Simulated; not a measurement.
# Bi2Te2O at 4 levels of theory: results, times and hardware

The system is a crystal of composition Bi2Te2O. A run at the HSE06 level (10 atoms, 4×4×2 k mesh) needed 8.7 min, on 4 threads of an AMD EPYC (Zen 3).

Cell: 10 atoms, space group P4/nmm, edges of 4.198, 4.198 and 15.926 Å, angles of 90°, 28.07 Å³ per atom. Single points with forces, stress and bands on a path, run with an electronic-structure code. Settings: no spin polarisation. Hardware for each run: 4 threads of an AMD EPYC (Zen 3).

| Method | Basis | k mesh | Gap (eV) | Pressure (GPa) | Largest force (eV/Å) | Wall time | Notes |
| --- | --- | --- | --- | --- | --- | --- | --- |
| PBE | PAW, 420 eV | 6×6×2 | 0.47 | 2.3 | 0.306 | 26 s |  |
| r²SCAN | PAW, 500 eV | 6×6×2 | 0.76 | 1.0 | 0.027 | 27 s | also fields on a grid |
| HSE06 | PAW, 420 eV | 4×4×2 | 0.97 | 0.0 | 0.120 | 8.7 min |  |

No ratio to PBE is drawn for r²SCAN or HSE06, since the runs differ in settings.

Starting cell: 10 atoms, space group P4/nmm, edges of 4.196, 4.196 and 15.803 Å, angles of 90°, 27.83 Å³ per atom. Relaxation of cell and atoms, computed with an electronic-structure code. Further output: fields on a grid. Settings: plane waves to 500 eV with PAW; a 6×6×2 k mesh; no spin polarisation. r²SCAN+rVV10 took 3.7 min on 4 threads of an AMD EPYC (Zen 3). Result: relaxed volume 28.07 Å³/atom, gap 0.73 eV.

The HSE06 run was launched with `dft run input.yaml --threads 4 --pin off --max-ram 6451MiB --backend cpu --events-out ev --progress --plain --runs-dir out`.

Times are wall-clock times, each measured once on a host shared with other jobs, which makes it rough. The times of the program are those of a development build of December 2026. Gaps are read on the k mesh, which can miss the band edges. Results belong to these settings; their convergence is not shown here.
